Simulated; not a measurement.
# The cost of calculations on B26As27

The system is a supercell of composition B26As27 with a charge of −1 per cell. A run at the HSE06 level (53 atoms, 1×1×1 shifted k mesh) took 62 s, on one NVIDIA H100 GPU and 2 threads of an AMD EPYC 7R13 (Zen 3), building on an earlier run. Every run below took under five minutes.

Cell: 53 atoms, edges of 10.202 Å, angles of 60°, 14.17 Å³ per atom. Single points with forces, computed with an electronic-structure code. Settings: spin-polarised; total moment held. Hardware for each run: one NVIDIA H100 GPU and 2 threads of an AMD EPYC 7R13 (Zen 3).
- r²SCAN (plane waves to 500 eV with PAW (an earlier set); 2×2×2 shifted mesh): 9.0 s; gap 0.05 eV, largest force 0.219 eV/Å, net moment 2.00 μB
- HSE06 (plane waves to 420 eV with PAW (an earlier set); 1×1×1 shifted mesh; started from an earlier run; also populations, field gradients and analysis of states): 62 s; largest force 0.680 eV/Å

No ratio is drawn from the two times, since the runs differ in settings. At one k point in this cell, the results of HSE06 may be off.

Each time is the wall time of a single run on a shared host, where other jobs can slow it. Other jobs may have used the GPU too. The times of the program are those of a development build of December 2026. With spin, its times can include a search for a lower state. Gaps lie between the cell's highest filled and lowest empty level on the k mesh. The 1×1×1 mesh is coarse, and a denser one would cost more. The results hold for the settings shown, and need not be converged.
